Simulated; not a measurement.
Timings for C7H5NS: PBE, CCSD(T) and more

C7H5NS (SMILES c1ccc2scnc2c1) has 14 atoms, and is taken here as neutral and with spin multiplicity 1. A run at the CCSD(T)/def2-TZVPP level (360 basis functions) took 11 s, on one NVIDIA H100 GPU and 2 threads of an AMD EPYC 7R13 (Zen 3). Every run below took under five minutes.

Neighbour distances: C–S 1.72 to 1.73 Å, C–N 1.29 to 1.38 Å, C–C 1.38 to 1.41 Å, C–H 1.08 Å. Single points, computed with an electronic-structure code. Hardware for each run: one NVIDIA H100 GPU and 2 threads of an AMD EPYC 7R13 (Zen 3).

Method        Basis                       Energy (hartree)  Correlation energy (hartree)  HOMO–LUMO gap (eV)  Dipole (D)  Wall time  Notes
BLYP-D4       def2-TZVPP (360 functions)  −722.75431        –                             3.98                –           3.4 s
revPBE-D4     def2-TZVPP (360 functions)  −722.73827        –                             4.02                –           3.3 s
B97M-V        def2-TZVPP (360 functions)  −722.75066        –                             4.38                –           4.4 s
r²SCAN-D4     def2-TZVPP (360 functions)  −722.63540        –                             4.31                1.31        4.2 s      also forces
CAM-B3LYP-D4  def2-TZVPP (360 functions)  −722.68258        –                             8.01                –           4.4 s
HSE06-D4      def2-TZVPP (360 functions)  −722.30720        –                             5.05                –           4.8 s
PBE0-D4       def2-TZVPP (360 functions)  −722.33275        –                             5.81                –           3.9 s
PBE-QIDH      def2-TZVPP (360 functions)  −722.17434        –                             –                   –           7.0 s      13 frozen orbitals
MP2           def2-QZVPP (676 functions)  −721.67703        −1.55681                      –                   –           7.0 s      13 frozen orbitals
RPA@PBE       def2-TZVPP (360 functions)  −722.28380        −2.27430                      –                   –           17 s       13 frozen orbitals
CCSD(T)       def2-TZVPP (360 functions)  −721.65874        −1.56272                      –                   –           11 s       13 frozen orbitals

No ratio to BLYP-D4/def2-TZVPP is drawn for the higher levels, because of different settings or a GPU on a shared host.

Neighbour distances at the start: C–S 1.75 to 1.77 Å, C–N 1.30 to 1.38 Å, C–C 1.40 to 1.43 Å, C–H 1.10 Å. Geometry optimisations, computed with an electronic-structure code.

Method     Basis                      Energy (hartree)  Dipole (D)  Wall time  Hardware
PBE-D4     def2-SVP (155 functions)   −721.79804        1.24        5.7 s      4 threads, Intel Xeon 6975P-C (Granite Rapids)
r²SCAN-D4  def2-TZVP (315 functions)  −722.63344        1.31        84 s       4 threads, Arm Neoverse V1
B3LYP-D4   def2-TZVP (315 functions)  −722.88136        1.35        78 s       4 threads, Arm Neoverse V1

No ratio to PBE-D4/def2-SVP is drawn for r²SCAN-D4/def2-TZVP or B3LYP-D4/def2-TZVP, since the runs differ in hardware and settings.

The CCSD(T)/def2-TZVPP run was launched with:
    dft run in.yaml --threads 2 --pin off --events-out ev --progress --plain --max-ram 32768MiB --backend cuda --devices 0, --max-vram 18GiB

Times are wall-clock times, each measured once on a shared host, where other jobs can slow it. Other jobs may have used the GPU too. The program was a development build of December 2026, and later builds may differ in speed. Unless noted, its times include a search for a lower state from other starts. The results hold for the settings shown, and need not be converged.
